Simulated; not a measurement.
Timings for CH3ClF2MoOS: BLYP, CCSD(T) and more

CH3ClF2MoOS (SMILES C[O][Mo]([F])([F])(=[S])[Cl]) has 10 atoms, and is taken here as neutral and with spin multiplicity 1. A run at the CCSD(T)/def2-SVP level (138 basis functions) took 37 s, on 4 threads of an Arm Neoverse V2. Every run below took under a minute.

Neighbour distances include: Mo–Cl 2.30 Å, Mo–S 2.07 Å, Mo–F 1.85 to 1.86 Å, Mo–O 1.82 Å. Single points, run with an electronic-structure code. Settings: core potential. Hardware for each run: 4 threads of an Arm Neoverse V2.

Method      Basis                       Energy (hartree)  Correlation energy (hartree)  HOMO–LUMO gap (eV)  Dipole (D)  Wall time  Notes
BLYP-D4     def2-TZVPP (306 functions)  −1241.78188       –                             2.77                –           3.6 s
revPBE-D4   def2-TZVPP (306 functions)  −1241.64330       –                             2.82                –           3.8 s
B97M-V      def2-TZVPP (306 functions)  −1241.50064       –                             3.14                –           16 s
r²SCAN-D4   def2-TZVPP (306 functions)  −1241.66360       –                             3.08                3.59        9.0 s      also forces
HSE06-D4    def2-TZVPP (306 functions)  −1241.14769       –                             4.03                –           6.5 s
PBE0-D4     def2-TZVPP (306 functions)  −1241.17666       –                             4.80                –           6.5 s
r²SCANh-D4  def2-TZVPP (306 functions)  −1241.60535       –                             3.84                –           10 s
B2PLYP      def2-TZVPP (306 functions)  −1241.27646       –                             –                   –           12 s       14 frozen orbitals
MP2         def2-TZVPP (306 functions)  −1240.08823       −1.90785                      –                   –           9.5 s      14 frozen orbitals
RPA@PBE     def2-TZVPP (306 functions)  −1240.85913       −2.80669                      –                   –           10 s       14 frozen orbitals
CCSD(T)     def2-SVP (138 functions)    −1238.92042       −1.46262                      –                   –           37 s       14 frozen orbitals

At the same numerical settings on the same kind of machine, B2PLYP/def2-TZVPP took about 3.3 times as long as BLYP-D4/def2-TZVPP, MP2/def2-TZVPP about 2.6 times and RPA@PBE/def2-TZVPP about 2.8 times. No ratio to BLYP-D4/def2-TZVPP is drawn for r²SCAN-D4/def2-TZVPP or CCSD(T)/def2-SVP, since the runs differ in settings.

The CCSD(T)/def2-SVP run was launched with:
    dft run in.yaml --threads 4 --pin off --events-out ev --progress --plain --max-ram 11315MiB

Times are wall-clock times, each measured once on a host shared with other jobs, which makes it rough. The times of the program are those of a development build of December 2026. Unless noted, its times include a search for a lower state from other starts. Results belong to these settings; their convergence is not shown here.
